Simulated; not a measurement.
# How long does HSE06 take for In4Sb3As?

The system is a crystal of composition In4Sb3As. A run at the HSE06 level (8 atoms, 2×4×2 k mesh) needed 3.7 min, on 4 threads of an Intel Xeon Platinum 8488C (Sapphire Rapids). Every run below took under five minutes.

Cell: 8 atoms, space group Pm, edges of 7.481, 4.549 and 7.873 Å, angles of 90°, 33.49 Å³ per atom. Single points with forces, stress, bands on a path and fields on a grid, computed with an electronic-structure code. Settings: no spin polarisation. Each one ran with 4 threads of an Intel Xeon Platinum 8488C (Sapphire Rapids).
- PBE (plane waves to 420 eV with PAW; 4×6×4 mesh): 28 s; no gap, pressure 1.5 GPa, largest force 0.027 eV/Å
- r²SCAN (plane waves to 500 eV with PAW; 4×6×4 mesh): 36 s; no gap, pressure 0.0 GPa, largest force 0.001 eV/Å
- HSE06 (plane waves to 420 eV with PAW; 2×4×2 mesh): 3.7 min; no gap, pressure 0.0 GPa, largest force 0.124 eV/Å

No ratio to PBE is drawn for r²SCAN or HSE06, since the runs differ in settings.

Starting cell: 8 atoms, space group Pm, edges of 7.567, 4.607 and 7.969 Å, angles of 90°, 34.73 Å³ per atom. Relaxation of cell and atoms, run with an electronic-structure code. Settings: plane waves to 500 eV with PAW; a 4×6×4 k mesh; no spin polarisation. r²SCAN took 2.2 min on 4 threads of an Intel Xeon Platinum 8488C (Sapphire Rapids). Result: relaxed volume 33.49 Å³/atom, gap 0.06 eV.

The HSE06 run was launched with `dft run input.yaml --threads 4 --pin off --max-ram 6451MiB --backend cpu --events-out ev --progress --plain --runs-dir out`.

Each time is the wall time of a single run on a shared host, where other jobs can slow it. The times of the program are those of a development build of December 2026. Gaps are read on the k mesh, which can miss the band edges. The results hold for the settings shown, and need not be converged.
